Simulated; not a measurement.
CH5FNSi: results and run times by method

CH5FNSi has 9 atoms, and is taken here with a charge of −1 and with spin multiplicity 1. A run at the PBE0/def2-TZVPD level (202 basis functions) finished in 1.4 s, on 2 threads of an Intel Xeon 6975P-C (Granite Rapids).

Neighbour distances include: Si–F 1.66 Å, Si–N 1.76 Å, Si–C 1.91 Å, N–H 1.03 Å. Single point, run with an electronic-structure code. Settings: def2-TZVPD (202 functions); no search from other starts. PBE0 took 1.4 s on 2 threads of an Intel Xeon 6975P-C (Granite Rapids). Result: energy −485.04219 hartree.

Another geometry was used too. Neighbour distances include: Si–F 1.55 Å, Si–N 1.65 Å, Si–C 1.79 Å, N–H 0.97 Å. The geometry need not be a minimum. Single point with forces, computed with an electronic-structure code. Settings: def2-SVP (85 functions). ωB97X took 8.5 s on 4 threads of an Arm Neoverse V2. Result: energy −484.90099 hartree.

The PBE0/def2-TZVPD run was launched with:
    dft run input.yaml --threads 2 --pin off --max-ram 4350MiB --events-out events.jsonl --progress --plain --runs-dir runs

Each time is the wall time of a single run on a host shared with other jobs, which makes it rough. The times of the program are those of a development build of December 2026. Unless noted, its times include a search for a lower state from other starts. The results hold for the settings shown, and need not be converged.
